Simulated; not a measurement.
In13Sb14H34 at 3 levels of theory: results, times and hardware

In13Sb14H34 has 61 atoms, and is taken here as neutral and with spin multiplicity 2. A run at the PBE0-D4/def2-SVP level (872 basis functions) needed 23 s, on one NVIDIA H100 GPU and 10 threads of an AMD EPYC 7R13 (Zen 3). Every run below took under a minute.

Neighbour distances: In–Sb 2.81 to 2.98 Å, Sb–H 1.71 to 1.72 Å, In–H 1.73 to 1.74 Å. Single points, run with an electronic-structure code. Settings: def2-SVP (872 functions); unrestricted; no search from other starts; density fitting; core potential. Each run used one NVIDIA H100 GPU and 10 threads of an AMD EPYC 7R13 (Zen 3).

Method      Energy (hartree)  Wall time  Notes
PBE-D4      −5856.14100       10 s       started from an earlier run
PBE0-D4     −5856.35573       23 s
r²SCAN0-D4  −5857.56496       27 s       started from an earlier run

No ratio to PBE-D4 is drawn for PBE0-D4 or r²SCAN0-D4, because of different settings or a start from an earlier run.

The PBE0-D4 run was launched with:
    dft run in.yaml --threads 10 --pin off --events-out ev --progress --plain --max-ram 110592MiB --backend cuda --devices 0, --max-vram 75GiB

Each time is the wall time of a single run on a shared host, where other jobs can slow it. The program was a development build of December 2026, and later builds may differ in speed. Results belong to these settings; their convergence is not shown here.
